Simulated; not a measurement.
# C4HK: results and run times by method

C4HK has 6 atoms, and is taken here as neutral and with spin multiplicity 1. A run at the CCSD(T)/def2-TZVP level (163 basis functions) took 35 s, on 2 threads of an Arm Neoverse V2. Every run below took under a minute.

Neighbour distances: K–C 2.66 to 3.03 Å, C–C 1.27 to 1.77 Å, C–H 1.09 Å. Single points, computed with an electronic-structure code. Hardware for each run: 2 threads of an Arm Neoverse V2.
- PBE0 (def2-TZVPD, 193 functions; also forces): 4.8 s; energy −752.44526 hartree, HOMO–LUMO gap 4.27 eV, dipole 6.93 D
- CCSD(T) (def2-TZVP, 163 functions; 9 frozen orbitals): 35 s; energy −751.88598 hartree, correlation energy −0.81612 hartree

No ratio is drawn from the two times, since the runs differ in settings.

Another geometry was used too. Neighbour distances: K–C 2.48 to 2.67 Å, C–C 1.23 to 1.64 Å, C–H 1.07 Å. Single point, computed with an electronic-structure code. Settings: def2-SVP (85 functions); no search from other starts. r²SCAN-D4 took 1.5 s on 2 threads of an Arm Neoverse V2. Result: energy −752.42554 hartree.

The CCSD(T)/def2-TZVP run was launched with `dft run input.yaml --threads 2 --pin off --max-ram 4350MiB --events-out events.jsonl --progress --plain --runs-dir runs`.

Each time is the wall time of a single run on a host shared with other jobs, which makes it rough. The times of the program are those of a development build of December 2026. Unless noted, its times include a search for a lower state from other starts. Results belong to these settings; their convergence is not shown here.
